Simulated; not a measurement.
What PBE and PBE0 cost for Ga7As7H20

Ga7As7H20 has 34 atoms, and is taken here as neutral and with spin multiplicity 3, which need not be its ground state. A run at the PBE0-D4/def2-TZVP level (792 basis functions) took 61 s, on one NVIDIA H100 GPU and 4 threads of an AMD EPYC 7R13 (Zen 3). Every run below took under five minutes.

Neighbour distances: Ga–As 2.45 to 2.56 Å, As–H 1.53 Å, Ga–H 1.57 to 1.58 Å. Single points, run with an electronic-structure code. Settings: def2-TZVP (792 functions); unrestricted; no search from other starts; density fitting. Hardware for each run: one NVIDIA H100 GPU and 4 threads of an AMD EPYC 7R13 (Zen 3).

Method   Energy (hartree)  Wall time  Notes
PBE-D4   −29132.95023      27 s       started from an earlier run
PBE0-D4  −29133.68923      61 s

No ratio is drawn from the two times, since the runs differ in settings.

The PBE0-D4 run was launched with:
    dft run in.yaml --threads 4 --pin off --events-out ev --progress --plain --max-ram 63488MiB --backend cuda --devices 0, --max-vram 37GiB

Times are wall-clock times, each measured once on a host shared with other jobs, which makes it rough. Other jobs may have used the GPU too. The program was a development build of December 2026, and later builds may differ in speed. The results hold for the settings shown, and need not be converged.
